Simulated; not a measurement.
# The cost of calculations on BaZrSe3

The system is a crystal of composition BaZrSe3. A run at the HSE06 level (20 atoms, 2×4×2 k mesh) took 4.9 min, on one NVIDIA H100 GPU and 2 threads of an AMD EPYC 7R13 (Zen 3). Every run below took under ten minutes.

Cell: 20 atoms, space group Pnma, edges of 9.163, 4.055 and 15.029 Å, angles of 90°, 27.92 Å³ per atom. Single points with forces, stress and bands on a path, run with an electronic-structure code. Settings: no spin polarisation. Hardware for each run: one NVIDIA H100 GPU and 2 threads of an AMD EPYC 7R13 (Zen 3).

| Method | Basis | k mesh | Gap (eV) | Pressure (GPa) | Largest force (eV/Å) | Wall time | Notes |
| --- | --- | --- | --- | --- | --- | --- | --- |
| PBE | PAW, 420 eV | 4×6×2 | 0.37 | 0.4 | 0.109 | 15 s | also fields on a grid |
| r²SCAN | PAW, 500 eV | 4×6×2 | 0.65 | 0.0 | 0.005 | 16 s | also fields on a grid |
| HSE06 | PAW, 420 eV | 2×4×2 | 1.01 | −0.5 | 0.091 | 4.9 min |  |
| PBE0 | PAW, 420 eV | 2×4×2 | 1.66 | −0.5 | 0.094 | 4.8 min |  |

No ratio to PBE is drawn for r²SCAN, HSE06 or PBE0, since the runs differ in settings.

Starting cell: 20 atoms, space group Pnma, edges of 9.176, 4.059 and 15.061 Å, angles of 90°, 28.05 Å³ per atom. Relaxation of cell and atoms, run with an electronic-structure code. Settings: plane waves to 500 eV with PAW; a 4×6×2 k mesh; no spin polarisation. r²SCAN took 27 s on one NVIDIA H100 GPU and 2 threads of an AMD EPYC 7R13 (Zen 3). Result: relaxed volume 27.92 Å³/atom, gap 0.65 eV.

Times are wall-clock times, each measured once on a host shared with other jobs, which makes it rough. Other jobs may have used the GPU too. The times of the program are those of a development build of December 2026. Gaps are read on the k mesh, which can miss the band edges. The results hold for the settings shown, and need not be converged.
